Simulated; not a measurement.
# In32SbO47 at 2 levels of theory: results, times and hardware

The system is a supercell of composition In32SbO47. A relaxation of the atoms at the HSE06 level (80 atoms, 1×1×1 shifted k mesh) needed 2.0 min, on one NVIDIA GB200 GPU and 8 threads of an Arm Neoverse V2. Every run below took under five minutes.

Starting cell: 80 atoms, edges of 10.161 Å, angles of 90°, 13.12 Å³ per atom. Relaxation of the atoms, run with an electronic-structure code. Further output: populations and analysis of states. Settings: plane waves to 420 eV with PAW; a 1×1×1 shifted k mesh; spin-polarised; symmetry off. HSE06 took 2.0 min on one NVIDIA GB200 GPU and 8 threads of an Arm Neoverse V2. Result: gap 0.52 eV, net moment 1.00 μB.

At one k point in this cell, the results of HSE06 may be off.

Starting cell: 80 atoms, edges of 10.161 Å, angles of 90°, 13.12 Å³ per atom. Its atoms' positions may differ from those above. Relaxation of the atoms, run with an electronic-structure code. Further output: populations. Settings: plane waves to 420 eV with PAW; a 1×1×1 shifted k mesh; spin-polarised; symmetry off. PBEsol took 14 s on one NVIDIA GB200 GPU and 8 threads of an Arm Neoverse V2. Result: gap 0.02 eV, net moment 0.44 μB.

The HSE06 run was launched with `dft run in.yaml --threads 8 --pin off --max-ram 118750MiB --runs-dir r --events-out ev --progress --plain --backend cuda --devices 0, --max-vram 170GiB`.

Each time is the wall time of a single run on a host shared with other jobs, which makes it rough. Other jobs may have used the GPU too. The times of the program are those of a development build of December 2026. With spin, its times can include a search for a lower state. Gaps lie between the cell's highest filled and lowest empty level on the k mesh. Results belong to these settings; their convergence is not shown here.
